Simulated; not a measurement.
# Timings for C6H9FO: r²SCAN, CCSD(T) and more

C6H9FO (SMILES O=CC1CCCC1F) has 17 atoms, and is taken here as neutral and with spin multiplicity 1. A run at the CCSD(T)/def2-SVP level (157 basis functions) finished in 2.8 min, on 2 threads of an Intel Xeon at 2.5 GHz (Skylake/Cascade Lake).

Neighbour distances: C–F 1.39 Å, C–O 1.20 Å, C–C 1.52 to 1.55 Å, C–H 1.10 to 1.12 Å. Single points, computed with an electronic-structure code. Hardware for each run: 2 threads of an Intel Xeon at 2.5 GHz (Skylake/Cascade Lake).

| Method | Basis | Energy (hartree) | Correlation energy (hartree) | Wall time | Notes |
| --- | --- | --- | --- | --- | --- |
| MP2 | def2-TZVPP (374 functions) | −408.37731 | −1.47630 | 60 s | 8 frozen orbitals |
| CCSD(T) | def2-SVP (157 functions) | −407.72125 | −1.28971 | 2.8 min | 8 frozen orbitals |

No cost ratio is given, since the runs differ in settings.

Another geometry was used too. Neighbour distances: C–F 1.38 Å, C–O 1.20 Å, C–C 1.50 to 1.55 Å, C–H 1.09 to 1.11 Å. Single point, computed with an electronic-structure code. Settings: def2-SVP (157 functions); no search from other starts. r²SCAN-D4 took 8.4 s on 2 threads of an Intel Xeon at 2.5 GHz (Skylake/Cascade Lake). Result: energy −408.58532 hartree, HOMO–LUMO gap 4.58 eV.

The CCSD(T)/def2-SVP run was launched with `dft run input.yaml --threads 2 --pin off --max-ram 5220MiB --events-out events.jsonl --progress --plain --runs-dir runs`.

Times are wall-clock times, each measured once on a host shared with other jobs, which makes it rough. The times of the program are those of a development build of December 2026. Unless noted, its times include a search for a lower state from other starts. Results belong to these settings; their convergence is not shown here.
